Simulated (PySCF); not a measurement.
# What M06-2X and PBE0 cost for C2H6AlSe2

C2H6AlSe2 has 11 atoms, and is taken here with a charge of +1 and with spin multiplicity 1. A run at the PBE0-D3(BJ)/def2-TZVP level (231 basis functions) needed 14 s in PySCF, on 1 thread of an Arm Neoverse V1. Every run below took under a minute.

Neighbour distances: Se–Se 2.37 Å, Al–Se 2.84 to 2.85 Å, C–Se 1.95 Å, C–H 1.10 Å. Single points, run with PySCF 2.14.0 (with in-house routines). Settings: def2-TZVP (231 functions); density fitting. Each run used 1 thread of an Arm Neoverse V1.

| Method | Energy (hartree) | HOMO–LUMO gap (eV) | Wall time |
| --- | --- | --- | --- |
| M06-2X | −5125.16768 | 6.48 | 24 s |
| PBE0-D3(BJ) | −5124.41079 | 4.79 | 14 s |

No ratio is drawn from the two times, since the runs differ in settings.

Times are wall-clock times, each measured once on a shared host, where other jobs can slow it. Results belong to these settings; their convergence is not shown here.
